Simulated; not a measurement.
# C2H8BrGaGeOZn: results and run times by method

C2H8BrGaGeOZn (SMILES [CH3][GeH2][Ga]([CH2]O)[Zn][Br]) has 15 atoms, and is taken here as neutral and with spin multiplicity 3, which need not be its ground state. A run at the PBE0/aug-cc-pVTZ level (592 basis functions) took 27 s, on one NVIDIA H100 GPU and 5 threads of an AMD EPYC 7R13 (Zen 3).

Neighbour distances include: Zn–Br 2.28 Å, Ga–Ge 2.46 Å, Zn–Ga 2.43 Å, Ge–C 1.97 Å. Single points with forces, run with an electronic-structure code. Each run used one NVIDIA H100 GPU and 5 threads of an AMD EPYC 7R13 (Zen 3).

| Method | Basis | Energy (hartree) | Dipole (D) | Wall time | Notes |
| --- | --- | --- | --- | --- | --- |
| RPBE | def2-TZVPD (402 functions) | −8511.30400 | 4.38 | 36 s | unrestricted |
| PBE0 | aug-cc-pVTZ (592 functions) | −8510.62247 | 4.41 | 27 s | restricted open-shell |

No cost ratio is given, since the runs differ in settings. A busy host probably lengthened the runs of RPBE/def2-TZVPD and PBE0/aug-cc-pVTZ.

The PBE0/aug-cc-pVTZ run was launched with `dft run in.yaml --threads 5 --pin off --events-out ev --progress --plain --max-ram 66560MiB --backend cuda --devices 0, --max-vram 37GiB`.

Times are wall-clock times, each measured once on a host shared with other jobs, which makes it rough. Other jobs may have used the GPU too. The times of the program are those of a development build of December 2026. Unless noted, its times include a search for a lower state from other starts. Results belong to these settings; their convergence is not shown here.
